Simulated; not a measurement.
# What HF and r²SCAN cost for C3H5LiZn

C3H5LiZn has 10 atoms, and is taken here as neutral and with spin multiplicity 1. A run at the r²SCAN-D4/def2-SVP level (107 basis functions) finished in 2.5 s, on 2 threads of an Arm Neoverse V1.

Neighbour distances include: Zn–C 2.37 Å, Li–Zn 2.52 Å, C–C 1.32 to 1.51 Å, Li–C 2.13 to 2.49 Å. Single points, run with an electronic-structure code. Each one ran with 2 threads of an Arm Neoverse V1.

| Method | Basis | Energy (hartree) | Wall time | Notes |
| --- | --- | --- | --- | --- |
| r²SCAN-D4 | def2-SVP (107 functions) | −1903.63009 | 2.5 s | no search from other starts |
| HF | STO-3G (43 functions) | −1879.49435 | 1.3 s |  |

No ratio is drawn from the two times, since the runs differ in settings.

The r²SCAN-D4/def2-SVP run was launched with `dft run input.yaml --threads 2 --pin off --max-ram 4350MiB --events-out events.jsonl --progress --plain --runs-dir runs`.

Times are wall-clock times, each measured once on a host shared with other jobs, which makes it rough. The times of the program are those of a development build of December 2026. Unless noted, its times include a search for a lower state from other starts. The results hold for the settings shown, and need not be converged.
